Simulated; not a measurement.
# Sn4O6: results and run times by method

Sn4O6 has 10 atoms, and is taken here with a charge of +1 and with spin multiplicity 4, which need not be its ground state. A run at the B97/STO-3G level (138 basis functions) finished in 2.6 min, on 4 threads of an Intel Xeon at 2.6 GHz. Every run below took under five minutes.

Neighbour distances: Sn–Sn 3.29 to 3.42 Å, Sn–O 2.13 to 2.35 Å, O–O 1.32 to 1.48 Å. Single point, run with an electronic-structure code. Settings: STO-3G (138 functions); restricted open-shell. B97 took 2.6 min on 4 threads of an Intel Xeon at 2.6 GHz. Result: energy −24305.66406 hartree.

The starting geometry is the same as above. Geometry optimisation, run with an electronic-structure code. Settings: def2-SVP (188 functions); unrestricted; no search from other starts; core potential. PBE-D4 took 2.1 min on 4 threads of an Intel Xeon at 2.6 GHz. Result: energy −1307.66929 hartree.

The B97/STO-3G run was launched with `dft run in.yaml --threads 4 --pin off --events-out ev --progress --plain --max-ram 6963MiB`.

Times are wall-clock times, each measured once on a host shared with other jobs, which makes it rough. The times of the program are those of a development build of December 2026. Unless noted, its times include a search for a lower state from other starts. The results hold for the settings shown, and need not be converged.
